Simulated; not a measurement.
# Timings for CH6AlGaS: LDA, CCSD(T) and more

CH6AlGaS (SMILES [CH3][AlH][S][GaH2]) has 10 atoms, and is taken here as neutral and with spin multiplicity 1. A run at the CCSD(T)/def2-TZVPP level (247 basis functions) needed 73 s, on 4 threads of an AMD EPYC 9R14 (Zen 4). Every run below took under five minutes.

Neighbour distances include: Ga–S 2.21 Å, Al–S 2.19 Å, Al–C 1.94 Å, Ga–H 1.56 Å. Single points, computed with an electronic-structure code. Each one ran with 4 threads of an AMD EPYC 9R14 (Zen 4).

| Method | Basis | Energy (hartree) | Correlation energy (hartree) | HOMO–LUMO gap (eV) | Dipole (D) | Wall time | Notes |
| --- | --- | --- | --- | --- | --- | --- | --- |
| LDA | def2-TZVPP (247 functions) | −2601.42760 | – | 4.24 | – | 1.0 s |  |
| BLYP-D4 | def2-TZVPP (247 functions) | −2607.34837 | – | 4.32 | – | 1.4 s |  |
| B97M-V | def2-TZVPP (247 functions) | −2606.77652 | – | 4.83 | – | 5.0 s |  |
| r²SCAN-D4 | def2-TZVPP (247 functions) | −2607.20596 | – | 4.95 | 0.88 | 3.3 s | also forces |
| BHLYP-D4 | def2-TZVPP (247 functions) | −2607.25384 | – | 8.00 | – | 2.5 s |  |
| HSE06-D4 | def2-TZVPP (247 functions) | −2606.72374 | – | 5.54 | – | 2.7 s |  |
| PBE0-D4 | def2-TZVPP (247 functions) | −2606.74107 | – | 6.31 | – | 2.4 s |  |
| B2PLYP | def2-TZVPP (247 functions) | −2606.64240 | – | – | – | 3.6 s | 20 frozen orbitals |
| MP2 | def2-QZVPP (466 functions) | −2605.17324 | −0.94384 | – | – | 13 s | 20 frozen orbitals |
| RPA@PBE | def2-TZVPP (247 functions) | −2605.23619 | −1.13444 | – | – | 3.0 s | 20 frozen orbitals |
| CCSD(T) | def2-TZVPP (247 functions) | −2604.90448 | −0.73562 | – | – | 73 s | 20 frozen orbitals |

With matching settings and hardware, B2PLYP/def2-TZVPP took about 3.6 times as long as LDA/def2-TZVPP, RPA@PBE/def2-TZVPP about 3.0 times and CCSD(T)/def2-TZVPP about 73 times. No ratio to LDA/def2-TZVPP is drawn for r²SCAN-D4/def2-TZVPP or MP2/def2-QZVPP, since the runs differ in settings.

The CCSD(T)/def2-TZVPP run was launched with `dft run in.yaml --threads 4 --pin off --events-out ev --progress --plain --max-ram 10444MiB`.

Times are wall-clock times, each measured once on a host shared with other jobs, which makes it rough. The times of the program are those of a development build of December 2026. Unless noted, its times include a search for a lower state from other starts. The results hold for the settings shown, and need not be converged.
